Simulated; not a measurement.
Timings for CHOSi: PBE, CCSD(T) and more

CHOSi has 4 atoms, and is taken here with a charge of +1 and with spin multiplicity 5, which need not be its ground state. A run at the CCSD(T)/def2-QZVPP level (214 basis functions) took 74 s, on 4 threads of an Arm Neoverse V2.

Neighbour distances: Si–O 1.70 Å, C–O 1.27 Å, Si–H 1.50 Å. Single points, run with an electronic-structure code. Settings: unrestricted.

Method    Basis                       Energy (hartree)  Correlation energy (hartree)  Wall time  Hardware                                            Notes
PBE       cc-pVDZ (51 functions)      −402.53882        –                             2.3 s      1 thread, Arm Neoverse V2
B97M-V    cc-pVDZ (51 functions)      −402.70844        –                             11 s       1 thread, Arm Neoverse V2
r²SCAN    cc-pVDZ (51 functions)      −402.73989        –                             7.0 s      1 thread, Arm Neoverse V2                           also forces
HF        cc-pVDZ (51 functions)      −401.72816        –                             1.6 s      1 thread, Arm Neoverse V2
B3LYP     cc-pVDZ (51 functions)      −402.82103        –                             1.6 s      1 thread, Arm Neoverse V2
PBE0      cc-pVDZ (51 functions)      −402.56165        –                             1.9 s      1 thread, Arm Neoverse V2                           also forces
r²SCANh   cc-pVDZ (51 functions)      −402.72951        –                             3.3 s      1 thread, Arm Neoverse V2
B2PLYP    cc-pVDZ (51 functions)      −402.57737        –                             3.5 s      1 thread, Arm Neoverse V2                           7 frozen orbitals
RPA@PBE   cc-pVDZ (51 functions)      −402.21278        −0.52287                      3.8 s      1 thread, Arm Neoverse V2                           7 frozen orbitals
CCSD(T)   cc-pVDZ (51 functions)      −402.05870        −0.33054                      13 s       1 thread, Arm Neoverse V2                           7 frozen orbitals; also forces
CCSD(T)   cc-pVTZ (108 functions)     −402.18883        −0.40883                      14 s       1 × NVIDIA H100 + 2 threads, AMD EPYC 7R13 (Zen 3)  7 frozen orbitals; also forces
CCSD(T)   def2-QZVPP (214 functions)  −402.23065        −0.43432                      74 s       4 threads, Arm Neoverse V2                          7 frozen orbitals
CCSDT(Q)  cc-pVDZ (51 functions)      −402.06158        −0.33342                      72 s       1 thread, Arm Neoverse V2                           7 frozen orbitals

No ratio to PBE/cc-pVDZ is drawn for the higher levels, because of different hardware or settings or searches for a lower state. CCSDT(Q)/cc-pVDZ lies 2.88 millihartree below CCSD(T)/cc-pVDZ.

The CCSD(T)/def2-QZVPP run was launched with:
    dft run in.yaml --threads 4 --pin off --events-out ev --progress --plain --max-ram 9574MiB

Each time is the wall time of a single run on a host shared with other jobs, which makes it rough. Other jobs may have used the GPU too. The times of the program are those of a development build of December 2026. Unless noted, its times include a search for a lower state from other starts. The results hold for the settings shown, and need not be converged.
